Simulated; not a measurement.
# Timings for C2H3BrF2: LDA, CCSD(T) and more

C2H3BrF2 (SMILES CC(F)(F)Br) has 8 atoms, and is taken here as neutral and with spin multiplicity 1. A run at the CCSD(T)/def2-TZVPP level (214 basis functions) finished in 2.8 min, on 4 threads of an Arm Neoverse V1. Every run below took under five minutes.

Neighbour distances: C–Br 1.96 Å, C–F 1.34 Å, C–C 1.50 Å, C–H 1.09 Å. Single points, computed with an electronic-structure code. Each run used 4 threads of an Arm Neoverse V1.

| Method | Basis | Energy (hartree) | Correlation energy (hartree) | HOMO–LUMO gap (eV) | Dipole (D) | Wall time | Notes |
| --- | --- | --- | --- | --- | --- | --- | --- |
| LDA | def2-TZVPP (214 functions) | −2846.44512 | – | 5.65 | – | 1.1 s |  |
| BLYP-D4 | def2-TZVPP (214 functions) | −2851.97112 | – | 5.63 | – | 1.8 s |  |
| B97M-V | def2-TZVPP (214 functions) | −2851.45401 | – | 6.50 | – | 8.0 s |  |
| r²SCAN-D4 | def2-TZVPP (214 functions) | −2851.84749 | – | 6.28 | 2.20 | 4.6 s | also forces |
| HSE06-D4 | def2-TZVPP (214 functions) | −2851.40272 | – | 7.32 | – | 2.9 s |  |
| PBE0-D4 | def2-TZVPP (214 functions) | −2851.41091 | – | 8.11 | – | 2.8 s |  |
| r²SCANh-D4 | def2-TZVPP (214 functions) | −2851.83186 | – | 7.15 | – | 5.5 s |  |
| B2PLYP | def2-TZVPP (214 functions) | −2851.42567 | – | – | – | 4.9 s | 13 frozen orbitals |
| MP2 | def2-QZVPP (407 functions) | −2850.45844 | −1.50026 | – | – | 20 s | 13 frozen orbitals |
| RPA@PBE | def2-TZVPP (214 functions) | −2850.52851 | −1.69673 | – | – | 4.6 s | 13 frozen orbitals |
| CCSD(T) | def2-TZVPP (214 functions) | −2850.06742 | −1.17068 | – | – | 2.8 min | 13 frozen orbitals |

At the same numerical settings on the same kind of machine, B2PLYP/def2-TZVPP took about 4.4 times as long as LDA/def2-TZVPP, RPA@PBE/def2-TZVPP about 4.1 times and CCSD(T)/def2-TZVPP about 150 times. No ratio to LDA/def2-TZVPP is drawn for r²SCAN-D4/def2-TZVPP or MP2/def2-QZVPP, since the runs differ in settings.

The CCSD(T)/def2-TZVPP run was launched with `dft run in.yaml --threads 4 --pin off --events-out ev --progress --plain --max-ram 10444MiB`.

Each time is the wall time of a single run on a shared host, where other jobs can slow it. The times of the program are those of a development build of December 2026. Unless noted, its times include a search for a lower state from other starts. Results belong to these settings; their convergence is not shown here.
